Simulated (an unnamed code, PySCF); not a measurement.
# How long does CCSD(T) take for C6H8NP?

C6H8NP (SMILES Cc1cc(C)pcn1) has 16 atoms, and is taken here as neutral and with spin multiplicity 1. A run at the CCSD(T)/def2-SVP level (156 basis functions) needed 41 s in the unnamed code, on 4 threads of an Arm Neoverse V2.

Neighbour distances: C–P 1.75 to 1.76 Å, C–N 1.33 to 1.34 Å, C–C 1.39 to 1.51 Å, C–H 1.10 Å. Single points, computed with the unnamed code. Hardware for each run: 4 threads of an Arm Neoverse V2.

| Method | Basis | Energy (hartree) | Correlation energy (hartree) | Wall time | Notes |
| --- | --- | --- | --- | --- | --- |
| MP2 | def2-TZVPP (371 functions) | −628.46866 | −1.32273 | 13 s | 12 frozen orbitals |
| CCSD(T) | def2-SVP (156 functions) | −627.90403 | −1.19079 | 41 s | 12 frozen orbitals |

No cost ratio is given, since the runs differ in settings.

Another geometry was used too. Neighbour distances: C–P 1.74 to 1.75 Å, C–N 1.31 to 1.32 Å, C–C 1.38 to 1.50 Å, C–H 1.08 to 1.09 Å. NMR calculation with field gradients, computed with PySCF 2.14.0 (with in-house routines). Settings: aug-cc-pVDZ (260 functions); density fitting; continuum solvent, dimethylsulfoxide; BHandHLYP. Result: mean C shielding 75.8 ppm, mean H shielding 27.41 ppm, HOMO–LUMO gap 7.13 eV.

Neighbour distances: C–P 1.74 to 1.75 Å, C–N 1.31 to 1.32 Å, C–C 1.38 to 1.50 Å, C–H 1.08 to 1.09 Å. Single point, run with the unnamed code. Settings: def2-SVP (156 functions); no search from other starts. r²SCAN-D4 took 2.1 s on 4 threads of an Arm Neoverse V2. Result: energy −629.03665 hartree.

The CCSD(T)/def2-SVP run was launched with `dft run input.yaml --threads 4 --pin off --max-ram 7830MiB --events-out events.jsonl --progress --plain --runs-dir runs`.

Times are wall-clock times, each measured once on a shared host, where other jobs can slow it. The unnamed code was a development build of December 2026, and later builds may differ in speed. Unless noted, its times include a search for a lower state from other starts. Results belong to these settings; their convergence is not shown here.
